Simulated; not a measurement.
What BLYP and CCSD(T) cost for C2H3GaS

C2H3GaS (SMILES C#[C][GaH][SH]) has 7 atoms, and is taken here as neutral and with spin multiplicity 1. A run at the CCSD(T)/def2-TZVPP level (194 basis functions) needed 91 s, on 2 threads of an Arm Neoverse V1.

Neighbour distances include: Ga–S 2.19 Å, Ga–C 1.91 Å, C–C 1.21 Å, Ga–H 1.55 Å. Single points, computed with an electronic-structure code. Each run used 2 threads of an Arm Neoverse V1.

Method      Basis                       Energy (hartree)  Correlation energy (hartree)  HOMO–LUMO gap (eV)  Dipole (D)  Wall time  Notes
BLYP-D4     def2-TZVPP (194 functions)  −2401.12556       –                             4.01                –           2.6 s
revPBE-D4   def2-TZVPP (194 functions)  −2400.85482       –                             4.14                –           2.6 s
B97M-V      def2-TZVPP (194 functions)  −2400.60777       –                             4.51                –           13 s
r²SCAN-D4   def2-TZVPP (194 functions)  −2400.98933       –                             4.55                1.35        6.5 s      also forces
HSE06-D4    def2-TZVPP (194 functions)  −2400.57376       –                             5.26                –           4.3 s
PBE0-D4     def2-TZVPP (194 functions)  −2400.58642       –                             6.02                –           3.5 s
r²SCANh-D4  def2-TZVPP (194 functions)  −2400.97218       –                             5.26                –           7.0 s
B2PLYP      def2-TZVPP (194 functions)  −2400.51720       –                             –                   –           7.0 s      16 frozen orbitals
MP2         def2-QZVPP (363 functions)  −2399.32202       −0.98175                      –                   –           24 s       16 frozen orbitals
RPA@PBE     def2-TZVPP (194 functions)  −2399.35270       −1.12780                      –                   –           6.0 s      16 frozen orbitals
CCSD(T)     def2-TZVPP (194 functions)  −2399.04557       −0.75968                      –                   –           91 s       16 frozen orbitals

With matching settings and hardware, B2PLYP/def2-TZVPP took about 2.7 times as long as BLYP-D4/def2-TZVPP, RPA@PBE/def2-TZVPP about 2.3 times and CCSD(T)/def2-TZVPP about 35 times. No ratio to BLYP-D4/def2-TZVPP is drawn for r²SCAN-D4/def2-TZVPP or MP2/def2-QZVPP, since the runs differ in settings.

The CCSD(T)/def2-TZVPP run was launched with:
    dft run in.yaml --threads 2 --pin off --events-out ev --progress --plain --max-ram 4352MiB

Times are wall-clock times, each measured once on a host shared with other jobs, which makes it rough. The program was a development build of December 2026, and later builds may differ in speed. Unless noted, its times include a search for a lower state from other starts. Results belong to these settings; their convergence is not shown here.
